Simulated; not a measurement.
# C3H4Cu at 2 levels of theory: results, times and hardware

C3H4Cu has 8 atoms, and is taken here as neutral and with spin multiplicity 2. A run at the r²SCAN-D4/def2-SVP level (93 basis functions) finished in 4.5 s, on 2 threads of an Arm Neoverse V1.

Neighbour distances: Cu–C 1.95 Å, C–C 1.31 to 1.54 Å, Cu–H 1.58 Å, C–H 1.06 to 1.08 Å. Single points, computed with an electronic-structure code. Settings: unrestricted. Each run used 2 threads of an Arm Neoverse V1.
- r²SCAN-D4 (def2-SVP, 93 functions; no search from other starts): 4.5 s; energy −1756.67057 hartree
- HF (STO-3G, 37 functions): 8.7 s; energy −1734.90028 hartree

No cost ratio is given, since the runs differ in settings. ⟨S²⟩ of the unrestricted determinant reaches 2.06, against 0.75 for a pure spin state.

The r²SCAN-D4/def2-SVP run was launched with `dft run input.yaml --threads 2 --pin off --max-ram 4350MiB --events-out events.jsonl --progress --plain --runs-dir runs`.

Each time is the wall time of a single run on a shared host, where other jobs can slow it. The times of the program are those of a development build of December 2026. Unless noted, its times include a search for a lower state from other starts. Results belong to these settings; their convergence is not shown here.
